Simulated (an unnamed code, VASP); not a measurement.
# The cost of calculations on Si

The system is a periodic cell of composition Si. A run at the HSE06 level (64 atoms, 1×1×1 k mesh) took 6.1 min in VASP, with 4 MPI ranks on an Intel Xeon Platinum 8259CL (Cascade Lake).

Cell: 64 atoms, space group Fd-3m, edges of 10.866 Å, angles of 90°, 20.04 Å³ per atom. Single points, computed with VASP 6.6.1. Settings: plane waves to 520 eV with PAW (Si); no spin polarisation.

| Method | k mesh | Gap (eV) | Pressure (GPa) | Wall time | Hardware | Notes |
| --- | --- | --- | --- | --- | --- | --- |
| PBEsol | 1×1×1 shifted | 1.07 | 0.2 | 28 min | 1 MPI rank, Intel Xeon Platinum 8259CL (Cascade Lake) | symmetry off |
| r²SCAN | 1×1×1 | 0.90 | 1.3 | 11 min | 1 MPI rank, Intel Xeon Platinum 8488C (Sapphire Rapids) | also fields on a grid |
| HSE06 | 1×1×1 | 1.34 | 0.8 | 6.1 min | 4 MPI ranks, Intel Xeon Platinum 8259CL (Cascade Lake) | PRECFOCK = Fast |
| HSE06 | 1×1×1 | 1.34 | 0.8 | 6.9 min | 1 × NVIDIA H100 + 4 MPI ranks, AMD EPYC 7R13 (Zen 3) | PRECFOCK = Fast; also fields on a grid |

No ratio to PBEsol is drawn for r²SCAN, HSE06 (CPU) or HSE06 (GPU), since the runs differ in hardware and settings. The times of r²SCAN, HSE06 (CPU) and HSE06 (GPU) include a first step with PBE, which took 2.6 min, 68 s and 72 s. A busy host probably lengthened the run of HSE06 (GPU).

Another cell: 64 atoms, space group Fd-3m, edges of 10.940 Å, angles of 90°, 20.46 Å³ per atom. Single points with forces and stress, run with the unnamed code. Settings: a 2×2×2 shifted k mesh; no spin polarisation.

| Method | Basis | Gap (eV) | Pressure (GPa) |
| --- | --- | --- | --- |
| PBE | PAW, 420 eV | 1.21 | 0.0 |
| r²SCAN | PAW, 500 eV | 1.43 | −1.3 |
| HSE06 | PAW, 420 eV | 1.80 | −1.6 |

No ratio to PBE is drawn for r²SCAN or HSE06, since the runs differ in hardware or settings. From PBE to HSE06 the gap goes from 1.21 to 1.80 eV.

Each step of the HSE06 (VASP, CPU) run was launched with `mpirun -np 4 vasp_gam > vasp.out`.

Times are wall-clock times, each measured once on a host shared with other jobs, which makes it rough. Other jobs may have used the GPU too. Gaps are read on the k mesh, which can miss the band edges. The results hold for the settings shown, and need not be converged.
